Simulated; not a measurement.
# What PBE and PBE0 cost for Si7

Si7 has 7 atoms, and is taken here as neutral and with spin multiplicity 3, which need not be its ground state. A run at the PBE0-D4/def2-TZVPD level (301 basis functions) finished in 56 s, on 4 threads of an Arm Neoverse V2. Every run below took under a minute.

Neighbour distances: Si–Si 2.26 to 2.61 Å. Single points, run with an electronic-structure code. Settings: def2-TZVPD (301 functions); unrestricted; no search from other starts. Hardware for each run: 4 threads of an Arm Neoverse V2.
- PBE-D4 (started from an earlier run): 13 s; energy −2025.42025 hartree
- r²SCAN-D4 (started from an earlier run): 35 s; energy −2026.22072 hartree
- PBE0-D4: 56 s; energy −2025.56872 hartree

No ratio to PBE-D4 is drawn for r²SCAN-D4 or PBE0-D4, because of different settings or a start from an earlier run.

The PBE0-D4 run was launched with `dft run in.yaml --threads 4 --pin off --events-out ev --progress --plain --max-ram 4787MiB`.

Times are wall-clock times, each measured once on a host shared with other jobs, which makes it rough. The times of the program are those of a development build of December 2026. The results hold for the settings shown, and need not be converged.
